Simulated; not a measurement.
The cost of calculations on C2H6B2FLi

C2H6B2FLi has 12 atoms, and is taken here as neutral and with spin multiplicity 1. A run at the r²SCAN-D4/def2-SVP level (109 basis functions) took 2.0 s, on 2 threads of an Intel Xeon at 2.7 GHz. Every run below took under ten seconds.

Neighbour distances include: B–F 1.36 Å, C–C 1.54 Å, B–C 1.49 to 1.83 Å, Li–C 2.06 to 2.39 Å. Single points, run with an electronic-structure code. Each one ran with 2 threads of an Intel Xeon at 2.7 GHz.

Method     Basis                     Energy (hartree)  Wall time  Notes
r²SCAN-D4  def2-SVP (109 functions)  −236.62640        2.0 s      no search from other starts
HF         STO-3G (36 functions)     −232.43004        0.25 s

No cost ratio is given, since the runs differ in settings.

The r²SCAN-D4/def2-SVP run was launched with:
    dft run input.yaml --threads 2 --pin off --max-ram 4350MiB --events-out events.jsonl --progress --plain --runs-dir runs

Times are wall-clock times, each measured once on a host shared with other jobs, which makes it rough. The program was a development build of December 2026, and later builds may differ in speed. Unless noted, its times include a search for a lower state from other starts. The results hold for the settings shown, and need not be converged.
